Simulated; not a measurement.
# How long does r²SCAN take for CH6AlSi?

CH6AlSi has 9 atoms, and is taken here with a charge of +1 and with spin multiplicity 1. A run at the r²SCAN-D4/def2-SVP level (80 basis functions) took 2.2 s, on 1 thread of an Intel Xeon Platinum 8259CL (Cascade Lake).

Neighbour distances include: Si–C 1.74 Å, Al–C 2.07 Å, Si–H 1.45 Å, Al–H 1.53 Å. No bond of normal length joins CH4AlSi, H and H, which come within 0.84 Å. Single points, computed with an electronic-structure code. Hardware for each run: 1 thread of an Intel Xeon Platinum 8259CL (Cascade Lake).
- r²SCAN-D4 (def2-SVP, 80 functions; no search from other starts): 2.2 s; energy −572.89932 hartree, HOMO–LUMO gap 2.70 eV
- HF (STO-3G, 29 functions): 0.32 s; energy −565.11466 hartree

No cost ratio is given, since the runs differ in settings.

The r²SCAN-D4/def2-SVP run was launched with `dft run input.yaml --threads 1 --pin off --max-ram 2610MiB --events-out events.jsonl --progress --plain --runs-dir runs`.

Each time is the wall time of a single run on a shared host, where other jobs can slow it. The times of the program are those of a development build of December 2026. Unless noted, its times include a search for a lower state from other starts. Results belong to these settings; their convergence is not shown here.
